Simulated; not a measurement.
# What HF and r²SCAN cost for AlSiHOClF

AlSiHOClF (SMILES [F][Al-]1([Cl])[O][SiH+]1) has 6 atoms, and is taken here as neutral and with spin multiplicity 1. A run at the r²SCAN-D4/def2-SVP level (87 basis functions) needed 2.6 s, on 1 thread of an Intel Xeon Platinum 8259CL (Cascade Lake). Every run below took under ten seconds.

Neighbour distances include: Al–Cl 2.02 Å, Al–Si 2.41 Å, Al–F 1.65 Å, Si–O 1.62 Å. Single points, computed with an electronic-structure code. Hardware for each run: 1 thread of an Intel Xeon Platinum 8259CL (Cascade Lake).

| Method | Basis | Energy (hartree) | HOMO–LUMO gap (eV) | Wall time | Notes |
| --- | --- | --- | --- | --- | --- |
| r²SCAN-D4 | def2-SVP (87 functions) | −1167.35626 | 3.06 | 2.6 s | no search from other starts |
| HF | STO-3G (38 functions) | −1151.79199 | – | 0.42 s |  |

No ratio is drawn from the two times, since the runs differ in settings.

The r²SCAN-D4/def2-SVP run was launched with `dft run input.yaml --threads 1 --pin off --max-ram 2610MiB --events-out events.jsonl --progress --plain --runs-dir runs`.

Each time is the wall time of a single run on a shared host, where other jobs can slow it. The times of the program are those of a development build of December 2026. Unless noted, its times include a search for a lower state from other starts. Results belong to these settings; their convergence is not shown here.
